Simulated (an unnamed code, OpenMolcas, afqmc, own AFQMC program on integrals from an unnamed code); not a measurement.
What PBE cost for Si2

Si2 has 2 atoms, and is taken here as neutral and with spin multiplicity 1.

Neighbour distances: Si–Si 2.29 Å. The geometry need not be a minimum. Single points, run with the unnamed code.

Method          Basis                       Energy (hartree)  Correlation energy (hartree)  Wall time  Hardware                                           Notes
PBE             cc-pVDZ (36 functions)      −578.55673        –                             8.5 s      1 thread, Arm Neoverse V1                          unrestricted
revPBE          cc-pVDZ (36 functions)      −578.73692        –                             8.5 s      1 thread, Arm Neoverse V1                          unrestricted
r²SCAN          cc-pVDZ (36 functions)      −578.79242        –                             25 s       1 thread, Arm Neoverse V1                          unrestricted
HF              cc-pVDZ (36 functions)      −577.74879        –                             1.3 s      1 thread, Arm Neoverse V1                          unrestricted
B3LYP           cc-pVDZ (36 functions)      −578.88650        –                             9.0 s      1 thread, Arm Neoverse V1                          unrestricted
PBE0            cc-pVDZ (36 functions)      −578.60515        –                             9.5 s      1 thread, Arm Neoverse V1                          unrestricted
ωB97M-V         cc-pVDZ (36 functions)      −578.81119        –                             20 s       1 thread, Arm Neoverse V1                          unrestricted
PBE-QIDH        cc-pVDZ (36 functions)      −578.40912        –                             9.5 s      1 thread, Arm Neoverse V1                          10 frozen orbitals; unrestricted
MP2             def2-mTZVP (44 functions)   −577.83852        −0.09744                      5.5 s      1 thread, Arm Neoverse V1                          10 frozen orbitals; unrestricted
RPA@PBE         cc-pVDZ (36 functions)      −578.00594        −0.27264                      15 s       1 thread, Arm Neoverse V1                          10 frozen orbitals; unrestricted
SC-NEVPT2(2,2)  cc-pVDZ (36 functions)      −577.86405        –                             1.5 s      1 thread, Arm Neoverse V1                          frozen core
CCSD(T)         cc-pVDZ (36 functions)      −577.90489        −0.18822                      0.66 s     1 thread, Arm Neoverse V1                          10 frozen orbitals
CCSD(T)         def2-TZVPP (84 functions)   −577.94661        −0.22300                      6.0 s      1 × NVIDIA H100 + 1 thread, AMD EPYC 7R13 (Zen 3)  10 frozen orbitals
CCSD(T)         def2-QZVPP (140 functions)  −577.97356        −0.23328                      11 s       1 thread, Arm Neoverse V1                          10 frozen orbitals
CCSDT(Q)        cc-pVDZ (36 functions)      −577.90971        −0.19304                      2.0 s      1 thread, Arm Neoverse V1                          10 frozen orbitals
full CI         6-31G (26 functions)        −577.76388        –                             8.0 s      1 thread, Arm Neoverse V1                          10 frozen orbitals

At the same numerical settings on the same kind of machine, CCSDT(Q)/cc-pVDZ took about 1.4 times as long as SC-NEVPT2(2,2)/cc-pVDZ. No ratio to SC-NEVPT2(2,2)/cc-pVDZ is drawn for the other higher levels, because of different hardware or settings or a very short run. ⟨S²⟩ of the unrestricted determinant reaches 1.65, against 0.00 for a pure spin state. CCSDT(Q)/cc-pVDZ lies 4.82 millihartree below CCSD(T)/cc-pVDZ.

The geometry is the same as above. Single points, run with afqmc (an in-house AFQMC program). Settings: 8 correlated electrons; integrals made beforehand.

Method    Basis                    Energy (hartree)  Hardware                                            Notes
AFQMC/HF  cc-pVTZ (68 functions)   −577.95232        1 thread, Arm Neoverse V1                           phaseless, with the HF trial state; statistical error 2.56 millihartree
AFQMC/HF  cc-pVQZ (118 functions)  −577.96948        1 × NVIDIA H100 + 2 threads, AMD EPYC 7R13 (Zen 3)  phaseless, with the HF trial state; statistical error 0.80 millihartree

Another geometry was used too. Neighbour distances: Si–Si 2.17 Å. Single points, run with OpenMolcas 26.06. Settings: STO-3G (18 functions). Hardware for each run: 1 thread of an Arm Neoverse V1.

Method   Energy (hartree)  Correlation energy (hartree)  HOMO–LUMO gap (eV)  Notes
PBE      −571.70361        –                             0.10
r²SCAN   −571.96721        –                             0.14
HF       −570.96541        –                             7.58
PBE0     −571.78467        –                             1.46
B2PLYP   −571.75539        –                             –                   10 frozen orbitals
MP2      −571.04507        −0.07966                      –                   10 frozen orbitals
CISD     −571.06320        −0.09779                      –                   10 frozen orbitals
CCSD(T)  −571.07234        −0.10692                      –                   10 frozen orbitals

No ratio to PBE is drawn for the higher levels, because of a very short run. MP2 gives 74 % of the correlation energy of CCSD(T).

The AFQMC/HF/cc-pVQZ run was launched with:
    afqmc ham --method phaseless --trial hf --walkers 1000 --populations 20 --least-time 40 --time-step 0.005 --steps-per-block 20 --equilibration-blocks 112 --max-blocks 4000 --target-error 0.0008500000000000001 --factor-cut 1e-05 --seed 9787 --taylor-order 6

Times are wall-clock times, each measured once on a shared host, where other jobs can slow it. Other jobs may have used the GPU too. The unnamed code was a development build of December 2026, and later builds may differ in speed. Unless noted, its times include a search for a lower state from other starts. The results hold for the settings shown, and need not be converged.
